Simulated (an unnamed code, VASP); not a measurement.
# What r²SCAN cost for GeAs3P

The system is a crystal of composition GeAs3P. A relaxation of cell and atoms at the r²SCAN+rVV10 level (10 atoms, 6×6×6 k mesh) needed 6.3 min in the unnamed code, on 2 threads of an AMD EPYC 7R13 (Zen 3).

Starting cell: 10 atoms, space group Cmmm, edges of 15.685, 15.685 and 3.717 Å, angles of 90°, 90° and 166.5°, 21.42 Å³ per atom. Relaxation of cell and atoms, computed with the unnamed code. Further output: fields on a grid. Settings: plane waves to 500 eV with PAW; a 6×6×6 k mesh; no spin polarisation. r²SCAN+rVV10 took 6.3 min on 2 threads of an AMD EPYC 7R13 (Zen 3). Result: relaxed volume 21.70 Å³/atom, no gap.

The cell is the same as at the start above. Single point with forces and stress, run with VASP 6.6.1. Settings: plane waves to 500 eV with PAW (As, Ge_d, P); a 6×6×6 k mesh; no spin polarisation; PBEsol. Result: no gap, pressure 0.2 GPa, largest force 0.057 eV/Å.

The r²SCAN+rVV10 run was launched with `dft run input.yaml --threads 2 --pin off --max-ram 20275MiB --backend cpu --events-out ev --progress --plain --runs-dir out`.

Times are wall-clock times, each measured once on a host shared with other jobs, which makes it rough. The times of the unnamed code are those of a development build of December 2026. Results belong to these settings; their convergence is not shown here.
